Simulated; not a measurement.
# What HF and r²SCAN cost for CH6AlSi2

CH6AlSi2 has 10 atoms, and is taken here with a charge of +1 and with spin multiplicity 1. A run at the r²SCAN-D4/def2-SVP level (98 basis functions) took 2.7 s, on 1 thread of an Intel Xeon at 2.7 GHz. Every run below took under ten seconds.

Neighbour distances include: Al–Si 2.48 to 2.50 Å, Si–C 1.91 Å, Si–H 1.48 Å, Al–H 1.62 Å. Single points, run with an electronic-structure code. Each one ran with 1 thread of an Intel Xeon at 2.7 GHz.

| Method | Basis | Energy (hartree) | HOMO–LUMO gap (eV) | Wall time | Notes |
| --- | --- | --- | --- | --- | --- |
| r²SCAN-D4 | def2-SVP (98 functions) | −862.35097 | 0.51 | 2.7 s | no search from other starts |
| HF | STO-3G (38 functions) | −850.80725 | – | 0.63 s |  |

No cost ratio is given, since the runs differ in settings.

The r²SCAN-D4/def2-SVP run was launched with `dft run input.yaml --threads 1 --pin off --max-ram 2610MiB --events-out events.jsonl --progress --plain --runs-dir runs`.

Times are wall-clock times, each measured once on a shared host, where other jobs can slow it. The times of the program are those of a development build of December 2026. Unless noted, its times include a search for a lower state from other starts. The results hold for the settings shown, and need not be converged.
